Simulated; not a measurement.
AlH5SeO at 12 levels of theory: results, times and hardware

AlH5SeO has 8 atoms, and is taken here as neutral and with spin multiplicity 1. A run at the CCSD(T)/def2-TZVPP level (191 basis functions) finished in 15 s, on 4 threads of an Intel Xeon 6975P-C (Granite Rapids). Every run below took under a minute.

Neighbour distances include: Al–Se 2.39 Å, Al–O 2.01 Å, Se–H 1.47 Å, Al–H 1.58 to 1.59 Å. The geometry need not be a minimum. Single points, run with an electronic-structure code. Each run used 4 threads of an Intel Xeon 6975P-C (Granite Rapids).

Method     Basis                       Energy (hartree)  Correlation energy (hartree)  HOMO–LUMO gap (eV)  Wall time  Notes
BLYP-D4    def2-TZVPP (191 functions)  −2722.33874       –                             –                   0.90 s
PBE-D4     def2-TZVPP (191 functions)  −2721.72880       –                             –                   0.85 s
B97M-V     def2-TZVPP (191 functions)  −2721.79795       –                             –                   2.7 s
r²SCAN-D4  def2-TZVPP (191 functions)  −2722.23758       –                             –                   1.4 s
HF         STO-3G (37 functions)       −2689.36282       –                             –                   0.10 s
B3LYP-D4   def2-TZVPP (191 functions)  −2722.38716       –                             –                   1.0 s
PBE0-D4    def2-TZVPP (191 functions)  −2721.83448       –                             6.44                1.1 s
ωB97M-V    def2-TZVPP (191 functions)  −2722.12491       –                             –                   2.9 s
PBE-QIDH   def2-TZVPP (191 functions)  −2721.41902       –                             –                   2.1 s      15 frozen orbitals
MP2        def2-QZVPP (366 functions)  −2720.65517       −0.95812                      –                   7.5 s      15 frozen orbitals
RPA@PBE    def2-TZVPP (191 functions)  −2720.60831       −1.01422                      –                   1.8 s      15 frozen orbitals
CCSD(T)    def2-TZVPP (191 functions)  −2720.31523       −0.67646                      –                   15 s       15 frozen orbitals

With matching settings and hardware, PBE-QIDH/def2-TZVPP took about 0.76 times as long as B97M-V/def2-TZVPP, RPA@PBE/def2-TZVPP about 0.65 times and CCSD(T)/def2-TZVPP about 5.5 times. A ratio under one can come from fewer iterations or a quieter host. No ratio to B97M-V/def2-TZVPP is drawn for MP2/def2-QZVPP, since the runs differ in settings.

The CCSD(T)/def2-TZVPP run was launched with:
    dft run in.yaml --threads 4 --pin off --events-out ev --progress --plain --max-ram 9574MiB

Each time is the wall time of a single run on a shared host, where other jobs can slow it. The program was a development build of December 2026, and later builds may differ in speed. Unless noted, its times include a search for a lower state from other starts. Results belong to these settings; their convergence is not shown here.
